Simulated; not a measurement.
# CH2BCl2: results and run times by method

CH2BCl2 (SMILES B[C+](Cl)Cl) has 6 atoms, and is taken here with a charge of +1 and with spin multiplicity 1. A run at the CCSD(T)/def2-TZVPP level (174 basis functions) took 40 s, on 2 threads of an Arm Neoverse V1.

Neighbour distances: C–Cl 1.64 Å, B–C 1.55 Å, B–H 1.19 Å. Single points, computed with an electronic-structure code. Settings: def2-TZVPP (174 functions). Hardware for each run: 2 threads of an Arm Neoverse V1.

| Method | Energy (hartree) | Correlation energy (hartree) | HOMO–LUMO gap (eV) | Wall time | Notes |
| --- | --- | --- | --- | --- | --- |
| PBE-D4 | −983.77902 | – | – | 2.1 s |  |
| r²SCAN-D4 | −984.13785 | – | – | 4.9 s |  |
| B3LYP-D4 | −984.27937 | – | – | 2.7 s |  |
| PBE0-D4 | −983.85308 | – | 5.86 | 3.1 s |  |
| ωB97M-V | −984.16006 | – | – | 9.0 s |  |
| CCSD(T) | −983.10039 | −0.68865 | – | 40 s | 12 frozen orbitals |

With matching settings and hardware, r²SCAN-D4 took about 2.3 times as long as PBE-D4, ωB97M-V about 4.3 times and CCSD(T) about 19 times.

The CCSD(T) run was launched with `dft run in.yaml --threads 2 --pin off --events-out ev --progress --plain --max-ram 4352MiB`.

Each time is the wall time of a single run on a host shared with other jobs, which makes it rough. The times of the program are those of a development build of December 2026. Unless noted, its times include a search for a lower state from other starts. The results hold for the settings shown, and need not be converged.
